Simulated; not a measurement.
# What LDA and CCSD(T) cost for CH6BFN2O

CH6BFN2O (SMILES NB(O)NCF) has 12 atoms, and is taken here as neutral and with spin multiplicity 1. A run at the CCSD(T)/def2-TZVPP level (270 basis functions) finished in 79 s, on 4 threads of an Intel Xeon 6975P-C (Granite Rapids).

Neighbour distances include: C–F 1.41 Å, B–O 1.38 Å, C–N 1.40 Å, B–N 1.41 to 1.44 Å. Single points, computed with an electronic-structure code. Each run used 4 threads of an Intel Xeon 6975P-C (Granite Rapids).

| Method | Basis | Energy (hartree) | Correlation energy (hartree) | HOMO–LUMO gap (eV) | Dipole (D) | Wall time | Notes |
| --- | --- | --- | --- | --- | --- | --- | --- |
| LDA | def2-TZVPP (270 functions) | −348.71373 | – | 5.85 | – | 0.95 s |  |
| BLYP-D4 | def2-TZVPP (270 functions) | −351.35699 | – | 5.63 | – | 1.5 s |  |
| B97M-V | def2-TZVPP (270 functions) | −351.36064 | – | 6.41 | – | 4.4 s |  |
| r²SCAN-D4 | def2-TZVPP (270 functions) | −351.25182 | – | 6.84 | 1.69 | 2.7 s | also forces |
| BHLYP-D4 | def2-TZVPP (270 functions) | −351.26610 | – | 9.99 | – | 2.1 s |  |
| HSE06-D4 | def2-TZVPP (270 functions) | −351.03358 | – | 7.29 | – | 1.9 s |  |
| PBE0-D4 | def2-TZVPP (270 functions) | −351.05103 | – | 8.06 | – | 2.0 s |  |
| PBE-QIDH | def2-TZVPP (270 functions) | −350.99981 | – | – | – | 3.8 s | 6 frozen orbitals |
| MP2 | def2-QZVPP (522 functions) | −350.82516 | −1.26840 | – | – | 17 s | 6 frozen orbitals |
| RPA@PBE | def2-TZVPP (270 functions) | −351.31159 | −1.83612 | – | – | 3.9 s | 6 frozen orbitals |
| CCSD(T) | def2-TZVPP (270 functions) | −350.78792 | −1.24759 | – | – | 79 s | 6 frozen orbitals |

On like hardware and at like settings, PBE-QIDH/def2-TZVPP took about 2.5 times as long as BLYP-D4/def2-TZVPP, RPA@PBE/def2-TZVPP about 2.6 times and CCSD(T)/def2-TZVPP about 52 times. No ratio to BLYP-D4/def2-TZVPP is drawn for r²SCAN-D4/def2-TZVPP or MP2/def2-QZVPP, since the runs differ in settings.

The CCSD(T)/def2-TZVPP run was launched with `dft run in.yaml --threads 4 --pin off --events-out ev --progress --plain --max-ram 10444MiB`.

Times are wall-clock times, each measured once on a host shared with other jobs, which makes it rough. The times of the program are those of a development build of December 2026. Unless noted, its times include a search for a lower state from other starts. The results hold for the settings shown, and need not be converged.
